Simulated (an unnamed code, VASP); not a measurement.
# What PBE and G₀W₀@PBE cost for Be2SeO

The system is a crystal of composition Be2SeO. A run at the G₀W₀@PBE level (4 atoms, 4×4×4 k mesh) took 5.4 min in the unnamed code, on 2 threads of an Arm Neoverse V2.

Cell: 4 atoms, space group R3m, edges of 5.543 Å, angles of 34°, 11.89 Å³ per atom. Single points, computed with the unnamed code. Settings: no spin polarisation.

| Method | Basis | k mesh | Gap (eV) | Pressure (GPa) | Largest force (eV/Å) | Wall time | Hardware | Notes |
| --- | --- | --- | --- | --- | --- | --- | --- | --- |
| PBE | PAW, 420 eV | 6×6×6 | 0.58 | 1.7 | 0.170 | 1.4 s | 4 threads, Arm Neoverse N1 | also forces and stress |
| HSE06 | PAW, 420 eV | 4×4×4 | 1.52 | −0.5 | 0.067 | 15 s | 4 threads, Arm Neoverse N1 | also forces and stress |
| HSE06 | PAW, 420 eV | 6×6×6 | 1.51 | −1.0 | 0.065 | 65 s | 4 threads, Arm Neoverse V1 | also forces, stress and bands on a path |
| G₀W₀@HSE06 | PAW, 420 eV | 4×4×4 | 2.43 | – | – | 2.2 min | 2 threads, Arm Neoverse V2 | 178 empty bands; screening to 140 eV; contour deformation |
| G₀W₀@PBE | PAW, 420 eV | 4×4×4 | 2.06 | – | – | 5.4 min | 2 threads, Arm Neoverse V2 | 328 empty bands; screening to 210 eV; contour deformation |
| G₀W₀@r²SCAN | PAW, 500 eV | 4×4×4 | 2.18 | – | – | 93 s | 2 threads, Arm Neoverse V2 | 178 empty bands; screening to 140 eV; contour deformation |

No ratio to PBE is drawn for the higher levels, since the runs differ in hardware or settings. The gap is 0.93 eV wider with HSE06 (6×6×6 mesh) than with PBE. The 2.43 eV of G₀W₀@HSE06 is a quasiparticle gap; its starting point has 1.52 eV.

The cell is the same as above. Single points with forces and stress, run with VASP 6.6.1. Settings: plane waves to 520 eV with PAW (Be, O, Se); a 4×4×4 k mesh; no spin polarisation. Each one ran with 1 MPI rank on an AMD EPYC 7R13 (Zen 3).

| Method | Gap (eV) | Pressure (GPa) | Largest force (eV/Å) | Notes |
| --- | --- | --- | --- | --- |
| PBE | 0.56 | 2.5 | 0.188 |  |
| r²SCAN | 1.03 | 0.9 | 0.048 |  |
| HSE06 | 1.53 | −0.5 | 0.076 | also fields on a grid |

From PBE to HSE06 the gap goes from 0.56 to 1.53 eV.

The G₀W₀@PBE run was launched with `dft run input.yaml --threads 2 --pin off --max-ram 3686MiB --backend cpu --events-out ev --progress --plain --runs-dir out`.

Each time is the wall time of a single run on a shared host, where other jobs can slow it. The times of the unnamed code are those of a development build of December 2026. Gaps are read on the k mesh, which can miss the band edges. Results belong to these settings; their convergence is not shown here.
